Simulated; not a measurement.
# What PBE and CCSD(T) cost for Si2NH6

Si2NH6 has 9 atoms, and is taken here with a charge of +1 and with spin multiplicity 1. A run at the CCSD(T)/def2-TZVPP level (199 basis functions) needed 36 s, on 2 threads of an Arm Neoverse V2. Every run below took under a minute.

Neighbour distances: Si–Si 2.59 Å, Si–N 1.80 to 1.99 Å, Si–H 1.47 to 1.58 Å, N–H 1.02 Å. Single points, run with an electronic-structure code. Settings: def2-TZVPP (199 functions). Each one ran with 2 threads of an Arm Neoverse V2.

| Method | Energy (hartree) | Correlation energy (hartree) | HOMO–LUMO gap (eV) | Wall time | Notes |
| --- | --- | --- | --- | --- | --- |
| PBE-D4 | −636.74340 | – | – | 1.9 s |  |
| r²SCAN-D4 | −637.02252 | – | – | 4.1 s |  |
| B3LYP-D4 | −637.16784 | – | – | 2.6 s |  |
| PBE0-D4 | −636.80405 | – | 5.46 | 2.8 s |  |
| ωB97M-V | −637.03855 | – | – | 8.5 s |  |
| CCSD(T) | −636.10827 | −0.51257 | – | 36 s | 11 frozen orbitals |

With matching settings and hardware, r²SCAN-D4 took about 2.2 times as long as PBE-D4, ωB97M-V about 4.5 times and CCSD(T) about 19 times.

The CCSD(T) run was launched with `dft run in.yaml --threads 2 --pin off --events-out ev --progress --plain --max-ram 4352MiB`.

Times are wall-clock times, each measured once on a shared host, where other jobs can slow it. The times of the program are those of a development build of December 2026. Unless noted, its times include a search for a lower state from other starts. The results hold for the settings shown, and need not be converged.
